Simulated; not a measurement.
# What PBE and HSE06 cost for Mo24AgS48

The system is a supercell of composition Mo24AgS48 with a charge of −1 per cell. A run at the HSE06 level (73 atoms, 1×1×1 shifted k mesh) took 87 s, on one NVIDIA H100 GPU and 4 threads of an AMD EPYC 7R13 (Zen 3), building on an earlier run. Every run below took under five minutes.

Cell: 73 atoms, edges of 10.816, 10.816 and 12.083 Å, angles of 90°, 90° and 120°, 16.77 Å³ per atom. Single points with forces, computed with an electronic-structure code. Settings: spin-polarised; total moment held. Each run used one NVIDIA H100 GPU and 4 threads of an AMD EPYC 7R13 (Zen 3).

| Method | Basis | k mesh | Gap (eV) | Largest force (eV/Å) | Net moment (μB) | Wall time | Notes |
| --- | --- | --- | --- | --- | --- | --- | --- |
| PBE | PAW (an earlier set), 420 eV | 2×2×2 shifted | none | 0.168 | 2.00 | 31 s | started from an earlier run; also populations, field gradients and analysis of states |
| r²SCAN | PAW (an earlier set), 500 eV | 1×1×1 shifted | 0.03 | 0.242 | 2.00 | 23 s |  |
| HSE06 | PAW (an earlier set), 420 eV | 1×1×1 shifted | – | 0.567 | – | 87 s | started from an earlier run; also populations, field gradients and analysis of states |

No ratio to PBE is drawn for r²SCAN or HSE06, since the runs differ in settings. At one k point in this cell, the results of HSE06 may be off.

Times are wall-clock times, each measured once on a host shared with other jobs, which makes it rough. Other jobs may have used the GPU too. The program was a development build of December 2026, and later builds may differ in speed. With spin, its times can include a search for a lower state. Gaps lie between the cell's highest filled and lowest empty level on the k mesh. Results belong to these settings; their convergence is not shown here.
